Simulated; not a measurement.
# AlBNH3 at 2 levels of theory: results, times and hardware

AlBNH3 (SMILES [B]1=[NH+][AlH2-]1) has 6 atoms, and is taken here as neutral and with spin multiplicity 1. A run at the r²SCAN-D4/def2-SVP level (61 basis functions) finished in 4.2 s, on 1 thread of an AMD EPYC (Zen 3).

Neighbour distances include: Al–N 2.05 Å, Al–B 2.01 Å, B–N 1.30 Å, Al–H 1.56 Å. Single points, run with an electronic-structure code. Each one ran with 1 thread of an AMD EPYC (Zen 3).

| Method | Basis | Energy (hartree) | Wall time | Notes |
| --- | --- | --- | --- | --- |
| r²SCAN-D4 | def2-SVP (61 functions) | −323.57135 | 4.2 s | no search from other starts |
| HF | STO-3G (22 functions) | −318.79397 | 0.60 s |  |

No ratio is drawn from the two times, since the runs differ in settings. A busy host probably lengthened the run of r²SCAN-D4/def2-SVP.

The r²SCAN-D4/def2-SVP run was launched with `dft run input.yaml --threads 1 --pin off --max-ram 2610MiB --events-out events.jsonl --progress --plain --runs-dir runs`.

Each time is the wall time of a single run on a host shared with other jobs, which makes it rough. The times of the program are those of a development build of December 2026. Unless noted, its times include a search for a lower state from other starts. The results hold for the settings shown, and need not be converged.
